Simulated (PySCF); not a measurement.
# C8H15PS: results and run times by method

C8H15PS (SMILES C=CP(=S)(C=CC)C(C)C) has 25 atoms, and is taken here as neutral and with spin multiplicity 1. An NMR calculation at the B3LYP/pcSseg-1 level (259 basis functions) finished in 64 s in PySCF, on 1 thread of an Arm Neoverse V2.

Neighbour distances: P–S 1.96 Å, C–P 1.82 to 1.85 Å, C–C 1.33 to 1.52 Å, C–H 1.09 to 1.11 Å. NMR calculations, computed with PySCF 2.14.0 (with in-house routines). Settings: pcSseg-1 (259 functions); density fitting. Each run used 1 thread of an Arm Neoverse V2.

| Method | Mean C shielding (ppm) | Mean H shielding (ppm) | HOMO–LUMO gap (eV) | Wall time | Notes |
| --- | --- | --- | --- | --- | --- |
| B3LYP | 96.2 | 28.28 | 4.90 | 64 s |  |
| PBE0 | 101.8 | 28.02 | 5.87 | 69 s | continuum solvent, water |

No ratio is drawn from the two times, since the runs differ in settings.

Each time is the wall time of a single run on a host shared with other jobs, which makes it rough. Results belong to these settings; their convergence is not shown here.
